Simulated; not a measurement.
# How long does r²SCAN take for CH3AlZn?

CH3AlZn has 6 atoms, and is taken here as neutral and with spin multiplicity 1. A run at the r²SCAN-D4/def2-SVP level (78 basis functions) took 2.2 s, on 1 thread of an Arm Neoverse V1.

Neighbour distances include: Zn–Al 2.78 Å, Zn–C 2.03 Å, Al–C 1.88 Å, Zn–H 1.55 Å. Single points, computed with an electronic-structure code. Each one ran with 1 thread of an Arm Neoverse V1.

| Method | Basis | Energy (hartree) | Wall time | Notes |
| --- | --- | --- | --- | --- |
| r²SCAN-D4 | def2-SVP (78 functions) | −2061.18582 | 2.2 s | no search from other starts |
| HF | STO-3G (35 functions) | −2035.18977 | 1.1 s |  |

No ratio is drawn from the two times, since the runs differ in settings.

The r²SCAN-D4/def2-SVP run was launched with `dft run input.yaml --threads 1 --pin off --max-ram 2610MiB --events-out events.jsonl --progress --plain --runs-dir runs`.

Times are wall-clock times, each measured once on a host shared with other jobs, which makes it rough. The program was a development build of December 2026, and later builds may differ in speed. Unless noted, its times include a search for a lower state from other starts. Results belong to these settings; their convergence is not shown here.
